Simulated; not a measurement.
# What PBE and r²SCAN cost for TiNbTe3

The system is a crystal of composition TiNbTe3. A run at the r²SCAN level (10 atoms, 6×6×6 k mesh) finished in 85 s, on 1 thread of an Intel Xeon Platinum 8488C (Sapphire Rapids).

Cell: 10 atoms, space group P-31m, edges of 6.671, 6.671 and 6.575 Å, angles of 90°, 90° and 120°, 25.34 Å³ per atom. Single points with forces and stress, computed with an electronic-structure code. Settings: a 6×6×6 k mesh; no spin polarisation. Each run used 1 thread of an Intel Xeon Platinum 8488C (Sapphire Rapids).
- PBE (plane waves to 420 eV with PAW; also bands on a path, DOS, Bader charges, populations and fields on a grid): 4.1 min; no gap, pressure 0.0 GPa, largest force 0.001 eV/Å
- r²SCAN (plane waves to 500 eV with PAW): 85 s; no gap, pressure −0.3 GPa, largest force 0.163 eV/Å

No cost ratio is given, since the runs differ in settings.

The r²SCAN run was launched with `dft run input.yaml --threads 1 --pin off --max-ram 2560MiB --backend cpu --events-out ev --progress --plain --runs-dir out`.

Times are wall-clock times, each measured once on a host shared with other jobs, which makes it rough. The times of the program are those of a development build of December 2026. Results belong to these settings; their convergence is not shown here.
